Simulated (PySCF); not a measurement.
# What PW91 and PBE0 cost for BSiPNH7

BSiPNH7 (SMILES BP[SiH2]N) has 11 atoms, and is taken here as neutral and with spin multiplicity 1. An NMR calculation at the PBE0/pcSseg-1 level (117 basis functions) needed 13 s in PySCF, on 1 thread of an Arm Neoverse V1. Every run below took under a minute.

Neighbour distances include: Si–P 2.23 Å, Si–N 1.72 Å, B–P 1.82 Å, P–H 1.38 Å. NMR calculations, computed with PySCF 2.14.0 (with in-house routines). Settings: density fitting. Each one ran with 1 thread of an Arm Neoverse V1.
- PW91 (6-311+G(2d,p), 166 functions; continuum solvent, chloroform): 9.6 s; mean H shielding 27.05 ppm, HOMO–LUMO gap 3.56 eV
- revPBE (pcSseg-1, 117 functions; also field gradients and a triplet excitation): 13 s; mean H shielding 27.21 ppm, HOMO–LUMO gap 3.66 eV
- PBE0 (pcSseg-1, 117 functions; also field gradients and fields on a grid): 13 s; mean H shielding 27.19 ppm, HOMO–LUMO gap 5.83 eV

No ratio to PW91/6-311+G(2d,p) is drawn for PBE0/pcSseg-1, since the runs differ in settings.

Each time is the wall time of a single run on a host shared with other jobs, which makes it rough. Results belong to these settings; their convergence is not shown here.
